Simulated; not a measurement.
# How long does HSE06 take for Al14GeO24?

The system is a supercell of composition Al14GeO24 with a charge of −2 per cell. A run at the HSE06 level (39 atoms, 1×1×1 shifted k mesh) finished in 23 s, on 8 threads of an Intel Xeon Platinum 8375C (Ice Lake).

Cell: 39 atoms, edges of 5.181, 10.361 and 10.361 Å, angles of 55.3°, 8.98 Å³ per atom. Single points with forces, computed with an electronic-structure code. Settings: no spin polarisation. Each run used 8 threads of an Intel Xeon Platinum 8375C (Ice Lake).

| Method | Basis | k mesh | Gap (eV) | Largest force (eV/Å) | Wall time |
| --- | --- | --- | --- | --- | --- |
| LDA | PAW (an earlier set), 420 eV | 1×1×1 shifted | 4.89 | 0.435 | 2.7 s |
| PBE | PAW (an earlier set), 420 eV | 2×2×2 shifted | 5.01 | 0.023 | 6.1 s |
| r²SCAN | PAW (an earlier set), 500 eV | 1×1×1 shifted | 5.75 | 0.389 | 4.8 s |
| HSE06 | PAW (an earlier set), 420 eV | 1×1×1 shifted | 7.02 | 0.522 | 23 s |

With matching settings and hardware, HSE06 took about 8.6 times as long as LDA. No ratio to LDA is drawn for r²SCAN, since the runs differ in settings. From LDA to HSE06 the gap goes from 4.89 to 7.02 eV.

The HSE06 run was launched with `dft run input.yaml --threads 8 --pin off --max-ram 19783MiB --backend cpu --events-out ev --progress --plain --runs-dir out`.

Each time is the wall time of a single run on a shared host, where other jobs can slow it. The times of the program are those of a development build of December 2026. Gaps lie between the cell's highest filled and lowest empty level on the k mesh. The 1×1×1 and 2×2×2 meshes are coarse, and a denser one would cost more. The results hold for the settings shown, and need not be converged.
